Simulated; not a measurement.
How long does CCSD(T) take for CH6AlAsSi?

CH6AlAsSi has 10 atoms, and is taken here as neutral and with spin multiplicity 1. A run at the CCSD(T)/def2-TZVPP level (247 basis functions) finished in 2.1 min, on 4 threads of an Arm Neoverse V2. Every run below took under five minutes.

Neighbour distances include: Si–As 2.42 Å, Al–As 2.39 Å, C–As 2.05 Å, Al–Si 2.34 Å. Single points, computed with an electronic-structure code. Hardware for each run: 4 threads of an Arm Neoverse V2.

Method        Basis                       Energy (hartree)  Correlation energy (hartree)  HOMO–LUMO gap (eV)  Dipole (D)  Wall time  Notes
LDA           def2-TZVPP (247 functions)  −2803.63089       –                             2.98                –           1.4 s
BLYP-D4       def2-TZVPP (247 functions)  −2809.55998       –                             3.02                –           2.3 s
B97M-V        def2-TZVPP (247 functions)  −2808.98698       –                             3.37                –           11 s
r²SCAN-D4     def2-TZVPP (247 functions)  −2809.44258       –                             3.46                1.55        6.0 s      also forces
CAM-B3LYP-D4  def2-TZVPP (247 functions)  −2809.63035       –                             6.73                –           4.3 s
HSE06-D4      def2-TZVPP (247 functions)  −2808.96470       –                             3.92                –           3.8 s
PBE0-D4       def2-TZVPP (247 functions)  −2808.97881       –                             4.66                –           3.6 s
PBE-QIDH      def2-TZVPP (247 functions)  −2808.46518       –                             –                   –           6.5 s      20 frozen orbitals
MP2           def2-QZVPP (466 functions)  −2807.43478       −0.96193                      –                   –           23 s       20 frozen orbitals
RPA@PBE       def2-TZVPP (247 functions)  −2807.45977       −1.11134                      –                   –           4.5 s      20 frozen orbitals
CCSD(T)       def2-TZVPP (247 functions)  −2807.13526       −0.72441                      –                   –           2.1 min    20 frozen orbitals

On like hardware and at like settings, PBE-QIDH/def2-TZVPP took about 4.5 times as long as LDA/def2-TZVPP, RPA@PBE/def2-TZVPP about 3.1 times and CCSD(T)/def2-TZVPP about 86 times. No ratio to LDA/def2-TZVPP is drawn for r²SCAN-D4/def2-TZVPP or MP2/def2-QZVPP, since the runs differ in settings.

The CCSD(T)/def2-TZVPP run was launched with:
    dft run in.yaml --threads 4 --pin off --events-out ev --progress --plain --max-ram 10444MiB

Times are wall-clock times, each measured once on a host shared with other jobs, which makes it rough. The program was a development build of December 2026, and later builds may differ in speed. Unless noted, its times include a search for a lower state from other starts. The results hold for the settings shown, and need not be converged.
